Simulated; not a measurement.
# Timings for C2HGaO: HF and r²SCAN

C2HGaO has 5 atoms, and is taken here with a charge of −1 and with spin multiplicity 2. A run at the r²SCAN-D4/def2-SVPD level (109 basis functions) finished in 5.1 s, on 2 threads of an Arm Neoverse V1. Every run below took under ten seconds.

Neighbour distances: Ga–O 1.86 Å, C–O 1.30 Å, C–C 1.23 Å. No bond of normal length joins C2GaO and H, which come within 2.22 Å. Single points, run with an electronic-structure code. Settings: unrestricted. Each one ran with 2 threads of an Arm Neoverse V1.
- r²SCAN-D4 (def2-SVPD, 109 functions; no search from other starts): 5.1 s; energy −2076.29483 hartree
- HF (STO-3G, 34 functions): 6.3 s; energy −2049.87207 hartree

No cost ratio is given, since the runs differ in settings. ⟨S²⟩ of the unrestricted determinant reaches 2.28, against 0.75 for a pure spin state.

The r²SCAN-D4/def2-SVPD run was launched with `dft run input.yaml --threads 2 --pin off --max-ram 4350MiB --events-out events.jsonl --progress --plain --runs-dir runs`.

Each time is the wall time of a single run on a shared host, where other jobs can slow it. The times of the program are those of a development build of December 2026. Unless noted, its times include a search for a lower state from other starts. Results belong to these settings; their convergence is not shown here.
